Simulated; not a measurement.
# Timings for C4H4FNO2: HF and r²SCAN

C4H4FNO2 (SMILES N#CC1OCOC1F) has 12 atoms, and is taken here as neutral and with spin multiplicity 1. A run at the r²SCAN-D4/def2-SVP level (132 basis functions) finished in 1.4 s, on 4 threads of an Arm Neoverse V2. Every run below took under ten seconds.

Neighbour distances include: C–F 1.38 Å, C–O 1.37 to 1.42 Å, C–N 1.14 Å, C–C 1.45 to 1.56 Å. Single points, computed with an electronic-structure code. Hardware for each run: 4 threads of an Arm Neoverse V2.

| Method | Basis | Energy (hartree) | Wall time | Notes |
| --- | --- | --- | --- | --- |
| r²SCAN-D4 | def2-SVP (132 functions) | −459.24213 | 1.4 s | no search from other starts |
| HF | STO-3G (44 functions) | −451.40367 | 0.16 s |  |

No cost ratio is given, since the runs differ in settings.

The r²SCAN-D4/def2-SVP run was launched with `dft run input.yaml --threads 4 --pin off --max-ram 7830MiB --events-out events.jsonl --progress --plain --runs-dir runs`.

Times are wall-clock times, each measured once on a shared host, where other jobs can slow it. The times of the program are those of a development build of December 2026. Unless noted, its times include a search for a lower state from other starts. Results belong to these settings; their convergence is not shown here.
